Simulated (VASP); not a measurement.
# What PBE and r²SCAN cost for Th3Ce

The system is a crystal of composition Th3Ce. A run at the r²SCAN level (4 atoms, 8×8×8 k mesh) took 48 min in VASP, with 1 MPI rank on an AMD EPYC (Zen 5).

Cell: 4 atoms, space group Pm-3m, edges of 4.982 Å, angles of 90°, 30.92 Å³ per atom. Single points, computed with VASP 6.6.1. Settings: an 8×8×8 k mesh. Each one ran with 1 MPI rank on an AMD EPYC (Zen 5).

| Method | Basis | Gap (eV) | Pressure (GPa) | Wall time | Notes |
| --- | --- | --- | --- | --- | --- |
| PBE | PAW (Ce, Th), 500 eV | none | 0.1 | 6.0 min | no spin polarisation; also fields on a grid |
| r²SCAN | PAW (Ce, Th), 800 eV | none | −0.2 | 48 min | spin-polarised; also populations |

No ratio is drawn from the two times, since the runs differ in settings. The time of r²SCAN includes a first step with PBE, which took 17 min.

Each step of the r²SCAN run was launched with `mpirun -np 1 vasp_std > vasp.out`.

Each time is the wall time of a single run on a host shared with other jobs, which makes it rough. Some runs may not have reached the lowest state. The results hold for the settings shown, and need not be converged.
